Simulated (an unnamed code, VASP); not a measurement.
# What r²SCAN cost for BaHfO3

The system is a crystal of composition BaHfO3. A relaxation of cell and atoms at the r²SCAN+rVV10 level (10 atoms, 6×6×6 k mesh) needed 2.4 min in the unnamed code, on 4 threads of an Arm Neoverse V1.

Starting cell: 10 atoms, space group R-3, edges of 6.524 Å, angles of 51.8°, 15.84 Å³ per atom. Relaxation of cell and atoms, run with the unnamed code. Further output: fields on a grid. Settings: plane waves to 500 eV with PAW; a 6×6×6 k mesh; no spin polarisation. r²SCAN+rVV10 took 2.4 min on 4 threads of an Arm Neoverse V1. Result: relaxed volume 15.98 Å³/atom, gap 4.80 eV.

The cell is the same as at the start above. Single point with forces and stress, run with VASP 6.6.1. Settings: plane waves to 600 eV with PAW (Ba_sv, Hf_pv, O); a 4×4×4 k mesh; no spin polarisation; PBEsol with 1 MPI rank on an Intel Xeon. Result: gap 4.30 eV, pressure 0.0 GPa, largest force 0.277 eV/Å.

The r²SCAN+rVV10 run was launched with `dft run input.yaml --threads 4 --pin off --max-ram 4608MiB --backend cpu --events-out ev --progress --plain --runs-dir out`.

Each time is the wall time of a single run on a host shared with other jobs, which makes it rough. The times of the unnamed code are those of a development build of December 2026. Gaps are read on the k mesh, which can miss the band edges. The results hold for the settings shown, and need not be converged.
